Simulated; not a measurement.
# How long does r²SCAN take for CH3BFInO?

CH3BFInO has 8 atoms, and is taken here as neutral and with spin multiplicity 1. A run at the r²SCAN-D4/def2-SVP level (97 basis functions) took 1.6 s, on 2 threads of an Arm Neoverse V1.

Neighbour distances: In–F 2.11 Å, B–O 1.20 Å, B–C 1.53 Å, C–H 1.09 Å. No bond of normal length joins CH3BO and InF, which come within 2.60 Å. Single points, computed with an electronic-structure code. Each one ran with 2 threads of an Arm Neoverse V1.

| Method | Basis | Energy (hartree) | Wall time | Notes |
| --- | --- | --- | --- | --- |
| r²SCAN-D4 | def2-SVP (97 functions) | −429.85510 | 1.6 s | no search from other starts; core potential |
| HF | STO-3G (50 functions) | −5918.30311 | 0.44 s |  |

No cost ratio is given, since the runs differ in settings.

The r²SCAN-D4/def2-SVP run was launched with `dft run input.yaml --threads 2 --pin off --max-ram 4350MiB --events-out events.jsonl --progress --plain --runs-dir runs`.

Times are wall-clock times, each measured once on a shared host, where other jobs can slow it. The program was a development build of December 2026, and later builds may differ in speed. Unless noted, its times include a search for a lower state from other starts. Results belong to these settings; their convergence is not shown here.
